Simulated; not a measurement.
# What PBE and CCSD(T) cost for Si2NH6O2F

Si2NH6O2F (SMILES O[SiH2]N[SiH](O)F) has 12 atoms, and is taken here as neutral and with spin multiplicity 1. A run at the CCSD(T)/def2-TZVPP level (292 basis functions) took 18 s, on one NVIDIA H100 GPU and 2 threads of an AMD EPYC 7R13 (Zen 3).

Neighbour distances include: Si–F 1.60 Å, Si–O 1.63 to 1.64 Å, Si–N 1.70 to 1.73 Å, Si–H 1.48 to 1.49 Å. Single points, run with an electronic-structure code. Each one ran with one NVIDIA H100 GPU and 2 threads of an AMD EPYC 7R13 (Zen 3).

| Method | Basis | Energy (hartree) | Correlation energy (hartree) | HOMO–LUMO gap (eV) | Dipole (D) | Wall time | Notes |
| --- | --- | --- | --- | --- | --- | --- | --- |
| PBE-D4 | def2-TZVPP (292 functions) | −887.41355 | – | 6.49 | 1.78 | 15 s | also forces |
| r²SCAN-D4 | def2-TZVPP (292 functions) | −887.84469 | – | 7.30 | 1.82 | 13 s | also forces |
| PBE0-D4 | def2-TZVPP (292 functions) | −887.47726 | – | 8.80 | – | 14 s |  |
| ωB97M-V | def2-TZVPP (292 functions) | −887.90974 | – | 12.71 | 1.81 | 17 s | also forces |
| ωB97X-V | def2-TZVPP (292 functions) | −887.84351 | – | 13.21 | – | 17 s |  |
| B2PLYP | def2-TZVPP (292 functions) | −887.61175 | – | – | – | 13 s | 14 frozen orbitals |
| MP2 | def2-QZVPP (548 functions) | −886.70358 | −1.27726 | – | – | 17 s | 14 frozen orbitals |
| CCSD(T) | def2-TZVPP (292 functions) | −886.64309 | −1.25118 | – | – | 18 s | 14 frozen orbitals |

No ratio to PBE-D4/def2-TZVPP is drawn for the higher levels, because of different settings or a GPU on a shared host. A busy host probably lengthened these runs.

The CCSD(T)/def2-TZVPP run was launched with `dft run in.yaml --threads 2 --pin off --events-out ev --progress --plain --max-ram 32768MiB --backend cuda --devices 0, --max-vram 18GiB`.

Each time is the wall time of a single run on a shared host, where other jobs can slow it. Other jobs may have used the GPU too. The program was a development build of December 2026, and later builds may differ in speed. Unless noted, its times include a search for a lower state from other starts. Results belong to these settings; their convergence is not shown here.
